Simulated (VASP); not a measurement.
# What LDA and r²SCAN cost for NdAl

The system is a crystal of composition NdAl. A run at the r²SCAN level (2 atoms, 11×11×11 k mesh) finished in 8.5 min in VASP, with 1 MPI rank on an Intel Xeon Platinum 8259CL (Cascade Lake).

Cell: 2 atoms, space group Pm-3m, edges of 3.730 Å, angles of 90°, 25.95 Å³ per atom. Single points with populations, run with VASP 6.6.1. Settings: an 11×11×11 k mesh; spin-polarised.

| Method | Basis | Gap (eV) | Pressure (GPa) | Net moment (μB) | Wall time | Hardware | Notes |
| --- | --- | --- | --- | --- | --- | --- | --- |
| LDA | PAW (Al, Nd), 600 eV | none | −4.4 | 3.56 | 2.1 min | 1 MPI rank, Intel Xeon Platinum 8488C (Sapphire Rapids) |  |
| PBEsol | PAW (Al, Nd), 600 eV | none | −2.7 | 3.71 | 2.0 min | 1 MPI rank, Intel Xeon Platinum 8488C (Sapphire Rapids) |  |
| r²SCAN | PAW (Al, Nd), 520 eV | none | 1.1 | 3.92 | 8.5 min | 1 MPI rank, Intel Xeon Platinum 8259CL (Cascade Lake) | also fields on a grid |

No ratio to LDA is drawn for r²SCAN, since the runs differ in hardware and settings. The time of r²SCAN includes a first step with PBE, which took 2.3 min.

The starting cell is the same as above. Relaxation of cell and atoms, computed with VASP 6.6.1. Further output: populations. Settings: plane waves to 800 eV with PAW (Al, Nd); a 7×7×7 k mesh; spin-polarised. r²SCAN took 29 min with 1 MPI rank on an AMD EPYC 7R13 (Zen 3). Result: relaxed volume 26.70 Å³/atom, no gap, net moment 4.00 μB.

The time of r²SCAN includes a first relaxation with PBE, which took 18 min. A busy host probably lengthened the run of r²SCAN.

Each step of the r²SCAN (single point) run was launched with `mpirun -np 1 vasp_std > vasp.out`.

Each time is the wall time of a single run on a shared host, where other jobs can slow it. Some runs may not have reached the lowest state. The results hold for the settings shown, and need not be converged.
